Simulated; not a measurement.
# CH4NSi at 6 levels of theory: results, times and hardware

CH4NSi (SMILES [NH3+]C#[SiH]) has 7 atoms, and is taken here with a charge of +1 and with spin multiplicity 1. A run at the CCSD(T)/def2-TZVPP level (160 basis functions) needed 19 s, on 2 threads of an Arm Neoverse V1.

Neighbour distances: Si–C 1.61 Å, C–N 1.42 Å, Si–H 1.47 Å, N–H 1.03 Å. Single points, computed with an electronic-structure code. Settings: def2-TZVPP (160 functions). Hardware for each run: 2 threads of an Arm Neoverse V1.
- PBE-D4: 1.4 s; energy −384.13042 hartree
- r²SCAN-D4: 2.8 s; energy −384.30609 hartree
- B3LYP-D4: 2.0 s; energy −384.41746 hartree
- PBE0-D4: 1.9 s; energy −384.15408 hartree, HOMO–LUMO gap 4.24 eV
- ωB97M-V: 6.5 s; energy −384.32249 hartree
- CCSD(T) (7 frozen orbitals): 19 s; energy −383.75457 hartree, correlation energy −0.53983 hartree

At the same numerical settings on the same kind of machine, r²SCAN-D4 took about 2.0 times as long as PBE-D4, ωB97M-V about 4.7 times and CCSD(T) about 14 times.

The CCSD(T) run was launched with `dft run in.yaml --threads 2 --pin off --events-out ev --progress --plain --max-ram 4352MiB`.

Times are wall-clock times, each measured once on a shared host, where other jobs can slow it. The times of the program are those of a development build of December 2026. Unless noted, its times include a search for a lower state from other starts. Results belong to these settings; their convergence is not shown here.
